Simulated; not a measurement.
What HF and r²SCAN cost for CClFTe

CClFTe has 4 atoms, and is taken here with a charge of −1 and with spin multiplicity 2. A run at the r²SCAN-D4/def2-SVPD level (105 basis functions) took 3.9 s, on 2 threads of an Arm Neoverse V2. Every run below took under ten seconds.

Neighbour distances: Te–F 2.36 Å, C–Te 1.98 Å, C–Cl 1.77 Å. Single points, computed with an electronic-structure code. Settings: unrestricted. Each one ran with 2 threads of an Arm Neoverse V2.

Method     Basis                      Energy (hartree)  Wall time  Notes
r²SCAN-D4  def2-SVPD (105 functions)  −865.91264        3.9 s      no search from other starts; core potential
HF         STO-3G (46 functions)      −7136.92278       2.6 s

No ratio is drawn from the two times, since the runs differ in settings. ⟨S²⟩ of the unrestricted determinant reaches 1.72, against 0.75 for a pure spin state.

The r²SCAN-D4/def2-SVPD run was launched with:
    dft run input.yaml --threads 2 --pin off --max-ram 4350MiB --events-out events.jsonl --progress --plain --runs-dir runs

Each time is the wall time of a single run on a host shared with other jobs, which makes it rough. The times of the program are those of a development build of December 2026. Unless noted, its times include a search for a lower state from other starts. Results belong to these settings; their convergence is not shown here.
